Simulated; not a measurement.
# How long does CCSD(T) take for CH4FNSe?

CH4FNSe (SMILES NC(F)[SeH]) has 8 atoms, and is taken here as neutral and with spin multiplicity 1. A run at the CCSD(T)/def2-TZVPP level (197 basis functions) finished in 59 s, on 2 threads of an Intel Xeon Platinum 8581C (Emerald Rapids).

Neighbour distances include: C–Se 1.99 Å, C–F 1.37 Å, C–N 1.40 Å, Se–H 1.47 Å. Single points, computed with an electronic-structure code. Each one ran with 2 threads of an Intel Xeon Platinum 8581C (Emerald Rapids).

| Method | Basis | Energy (hartree) | Correlation energy (hartree) | HOMO–LUMO gap (eV) | Dipole (D) | Wall time | Notes |
| --- | --- | --- | --- | --- | --- | --- | --- |
| BLYP-D4 | def2-TZVPP (197 functions) | −2596.73931 | – | 4.46 | – | 1.4 s |  |
| revPBE-D4 | def2-TZVPP (197 functions) | −2596.49358 | – | 4.59 | – | 1.4 s |  |
| B97M-V | def2-TZVPP (197 functions) | −2596.25037 | – | 5.13 | – | 4.4 s |  |
| r²SCAN-D4 | def2-TZVPP (197 functions) | −2596.63129 | – | 5.10 | 1.94 | 2.6 s | also forces |
| HSE06-D4 | def2-TZVPP (197 functions) | −2596.24524 | – | 5.87 | – | 2.1 s |  |
| PBE0-D4 | def2-TZVPP (197 functions) | −2596.25153 | – | 6.65 | – | 1.9 s |  |
| r²SCANh-D4 | def2-TZVPP (197 functions) | −2596.61720 | – | 5.87 | – | 2.8 s |  |
| PBE-QIDH | def2-TZVPP (197 functions) | −2595.90330 | – | – | – | 3.7 s | 12 frozen orbitals |
| MP2 | def2-QZVPP (380 functions) | −2595.31639 | −1.26342 | – | – | 16 s | 12 frozen orbitals |
| RPA@PBE | def2-TZVPP (197 functions) | −2595.34816 | −1.40612 | – | – | 3.5 s | 12 frozen orbitals |
| CCSD(T) | def2-TZVPP (197 functions) | −2594.96074 | −0.96408 | – | – | 59 s | 12 frozen orbitals |

With matching settings and hardware, PBE-QIDH/def2-TZVPP took about 2.7 times as long as BLYP-D4/def2-TZVPP, RPA@PBE/def2-TZVPP about 2.5 times and CCSD(T)/def2-TZVPP about 42 times. No ratio to BLYP-D4/def2-TZVPP is drawn for r²SCAN-D4/def2-TZVPP or MP2/def2-QZVPP, since the runs differ in settings.

The CCSD(T)/def2-TZVPP run was launched with `dft run in.yaml --threads 2 --pin off --events-out ev --progress --plain --max-ram 4352MiB`.

Each time is the wall time of a single run on a host shared with other jobs, which makes it rough. The program was a development build of December 2026, and later builds may differ in speed. Unless noted, its times include a search for a lower state from other starts. The results hold for the settings shown, and need not be converged.
